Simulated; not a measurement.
TiZn: results and run times by method

The system is a crystal of composition TiZn. A relaxation of cell and atoms at the r²SCAN level (2 atoms, 18×18×18 k mesh) took 48 s, on 1 thread of an Arm Neoverse V1. Every run below took under a minute.

Starting cell: 2 atoms, space group Pm-3m, edges of 3.124 Å, angles of 90°, 15.24 Å³ per atom. Relaxations of cell and atoms, computed with an electronic-structure code. Settings: no spin polarisation.

Method      Basis              k mesh    Relaxed volume (Å³/atom)  Gap (eV)  Wall time  Hardware
LDA         all-electron LAPW  9×9×9     14.37                     0.26      23 s       1 thread, Arm Neoverse V1
PBE-D3(BJ)  PAW, 420 eV        18×18×18  14.82                     none      22 s       1 thread, Arm Neoverse V2
r²SCAN      PAW, 500 eV        18×18×18  15.20                     none      48 s       1 thread, Arm Neoverse V1

No ratio to PBE-D3(BJ) is drawn for r²SCAN, since the runs differ in hardware and settings.

The r²SCAN run was launched with:
    dft run input.yaml --threads 1 --pin off --max-ram 2560MiB --backend cpu --events-out ev --progress --plain --runs-dir out

Each time is the wall time of a single run on a host shared with other jobs, which makes it rough. The times of the program are those of a development build of December 2026. Gaps are read on the k mesh, which can miss the band edges. The results hold for the settings shown, and need not be converged.
